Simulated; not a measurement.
# The cost of calculations on GeSbH2O

GeSbH2O (SMILES [OH+]1[GeH-][Sb]1) has 5 atoms, and is taken here as neutral and with spin multiplicity 2. A run at the r²SCAN-D4/def2-SVP level (82 basis functions) needed 2.0 s, on 1 thread of an AMD EPYC 9R45 (Zen 5).

Neighbour distances include: Ge–Sb 2.68 Å, Sb–O 2.31 Å, Ge–O 2.01 Å, Ge–H 1.62 Å. Single points, computed with an electronic-structure code. Settings: unrestricted. Each one ran with 1 thread of an AMD EPYC 9R45 (Zen 5).

| Method | Basis | Energy (hartree) | Wall time | Notes |
| --- | --- | --- | --- | --- |
| r²SCAN-D4 | def2-SVP (82 functions) | −2393.38591 | 2.0 s | no search from other starts; core potential |
| HF | STO-3G (52 functions) | −8378.06416 | 1.5 s |  |

No cost ratio is given, since the runs differ in settings. ⟨S²⟩ of the unrestricted determinant reaches 0.91, against 0.75 for a pure spin state.

The r²SCAN-D4/def2-SVP run was launched with `dft run input.yaml --threads 1 --pin off --max-ram 2610MiB --events-out events.jsonl --progress --plain --runs-dir runs`.

Times are wall-clock times, each measured once on a shared host, where other jobs can slow it. The program was a development build of December 2026, and later builds may differ in speed. Unless noted, its times include a search for a lower state from other starts. Results belong to these settings; their convergence is not shown here.
